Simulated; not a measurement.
# What PBE and B3LYP cost for Zn6H8O10

Zn6H8O10 has 24 atoms, and is taken here with a charge of +1 and with spin multiplicity 2. A run at the B3LYP-D4/def2-TZVP level (646 basis functions) finished in 30 s, on one NVIDIA H100 GPU and 2 threads of an AMD EPYC 7R13 (Zen 3), building on an earlier run.

Neighbour distances: Zn–Zn 2.48 to 2.89 Å, Zn–O 1.88 to 2.26 Å, O–H 0.97 to 1.01 Å. Single points, computed with an electronic-structure code. Settings: def2-TZVP (646 functions); unrestricted; no search from other starts; density fitting. Each one ran with one NVIDIA H100 GPU and 2 threads of an AMD EPYC 7R13 (Zen 3).
- PBE-D4 (started from an earlier run): 29 s; energy −11431.58339 hartree
- B3LYP-D4 (started from an earlier run): 30 s; energy −11434.26461 hartree
- PBE0-D4: 32 s; energy −11431.66097 hartree

No ratio to PBE-D4 is drawn for B3LYP-D4 or PBE0-D4, because of different settings or a start from an earlier run. A busy host probably lengthened the runs of PBE-D4, B3LYP-D4 and PBE0-D4.

The B3LYP-D4 run was launched with `dft run in.yaml --threads 2 --pin off --events-out ev --progress --plain --max-ram 32768MiB --backend cuda --devices 0, --max-vram 18GiB`.

Each time is the wall time of a single run on a shared host, where other jobs can slow it. Other jobs may have used the GPU too. The times of the program are those of a development build of December 2026. Results belong to these settings; their convergence is not shown here.
